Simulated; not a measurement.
# In3Sb3H12 at 2 levels of theory: results, times and hardware

In3Sb3H12 has 18 atoms, and is taken here as neutral and with spin multiplicity 3, which need not be its ground state. A run at the PBE0-D4/def2-TZVP level (372 basis functions) needed 17 s, on one NVIDIA H100 GPU and 2 threads of an AMD EPYC 7R13 (Zen 3). Every run below took under a minute.

Neighbour distances: In–Sb 2.91 Å, Sb–H 1.72 Å, In–H 1.73 to 1.74 Å. Single points, computed with an electronic-structure code. Settings: def2-TZVP (372 functions); unrestricted; no search from other starts; core potential. Each run used one NVIDIA H100 GPU and 2 threads of an AMD EPYC 7R13 (Zen 3).
- PBE-D4 (started from an earlier run): 16 s; energy −1298.22358 hartree
- PBE0-D4: 17 s; energy −1298.25686 hartree

No ratio is drawn from the two times, since the runs differ in settings.

The PBE0-D4 run was launched with `dft run in.yaml --threads 2 --pin off --events-out ev --progress --plain --max-ram 32768MiB --backend cuda --devices 0, --max-vram 18GiB`.

Times are wall-clock times, each measured once on a host shared with other jobs, which makes it rough. Other jobs may have used the GPU too. The program was a development build of December 2026, and later builds may differ in speed. Results belong to these settings; their convergence is not shown here.
